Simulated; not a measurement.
# How long does RPA@PBE take for C14H24HfO6?

C14H24HfO6 has 45 atoms, and is taken here as neutral and with spin multiplicity 1. A run at the RPA@PBE/def2-SVP level (432 basis functions) finished in 20 s, on one NVIDIA H100 GPU and 2 threads of an AMD EPYC 7R13 (Zen 3), building on an earlier run. Every run below took under a minute.

Neighbour distances: Hf–O 1.95 to 2.21 Å, C–O 1.28 to 1.39 Å, C–C 1.41 to 1.53 Å, C–H 1.10 to 1.12 Å. Single points, computed with an electronic-structure code. Settings: no search from other starts; core potential; started from an earlier run. Each run used one NVIDIA H100 GPU and 2 threads of an AMD EPYC 7R13 (Zen 3).

| Method | Basis | Energy (hartree) | Correlation energy (hartree) | HOMO–LUMO gap (eV) | Dipole (D) | Wall time | Notes |
| --- | --- | --- | --- | --- | --- | --- | --- |
| PBE-D4 | def2-TZVP (804 functions) | −1046.87633 | – | 2.98 | – | 20 s | density fitting |
| r²SCAN-D4 | def2-TZVP (804 functions) | −1047.52172 | – | 3.36 | – | 29 s | density fitting |
| PBE0-D4 | def2-TZVP (804 functions) | −1046.89184 | – | 5.09 | 4.22 | 31 s | density fitting; also forces |
| ωB97X-V | def2-TZVP (804 functions) | −1047.70200 | – | 9.41 | – | 39 s | density fitting |
| B2PLYP | def2-TZVP (804 functions) | −1047.09868 | – | – | – | 31 s | 20 frozen orbitals; density fitting |
| MP2 | def2-SVP (432 functions) | −1043.60815 | −3.23807 | – | – | 38 s | 20 frozen orbitals |
| RPA@PBE | def2-SVP (432 functions) | −1045.26045 | −5.11778 | – | – | 20 s | 20 frozen orbitals |

No ratio to PBE-D4/def2-TZVP is drawn for the higher levels, because of different settings or a start from an earlier run.

The RPA@PBE/def2-SVP run was launched with `dft run in.yaml --threads 2 --pin off --events-out ev --progress --plain --max-ram 32768MiB --backend cuda --devices 0, --max-vram 18GiB`.

Times are wall-clock times, each measured once on a host shared with other jobs, which makes it rough. Other jobs may have used the GPU too. The program was a development build of December 2026, and later builds may differ in speed. The results hold for the settings shown, and need not be converged.
